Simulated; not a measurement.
# C2H3B at 6 levels of theory: results, times and hardware

C2H3B has 6 atoms, and is taken here as neutral and with spin multiplicity 1. A run at the CCSD(T)/def2-TZVPP level (135 basis functions) finished in 27 s, on 2 threads of an Intel Xeon Gold 6455B. Every run below took under a minute.

Neighbour distances: B–C 1.46 to 1.51 Å, C–H 1.09 to 1.10 Å. Single points, computed with an electronic-structure code. Settings: def2-TZVPP (135 functions). Each run used 2 threads of an Intel Xeon Gold 6455B.

| Method | Energy (hartree) | Correlation energy (hartree) | HOMO–LUMO gap (eV) | Wall time | Notes |
| --- | --- | --- | --- | --- | --- |
| PBE-D4 | −102.50884 | – | – | 1.9 s |  |
| r²SCAN-D4 | −102.58787 | – | – | 2.8 s |  |
| B3LYP-D4 | −102.67934 | – | – | 1.9 s |  |
| PBE0-D4 | −102.52374 | – | 1.95 | 1.9 s |  |
| ωB97M-V | −102.61705 | – | – | 5.5 s |  |
| CCSD(T) | −102.42286 | −0.43360 | – | 27 s | 3 frozen orbitals |

At the same numerical settings on the same kind of machine, r²SCAN-D4 took about 1.4 times as long as PBE-D4, ωB97M-V about 2.8 times and CCSD(T) about 14 times.

The CCSD(T) run was launched with `dft run in.yaml --threads 2 --pin off --events-out ev --progress --plain --max-ram 4352MiB`.

Times are wall-clock times, each measured once on a shared host, where other jobs can slow it. The times of the program are those of a development build of December 2026. Unless noted, its times include a search for a lower state from other starts. Results belong to these settings; their convergence is not shown here.
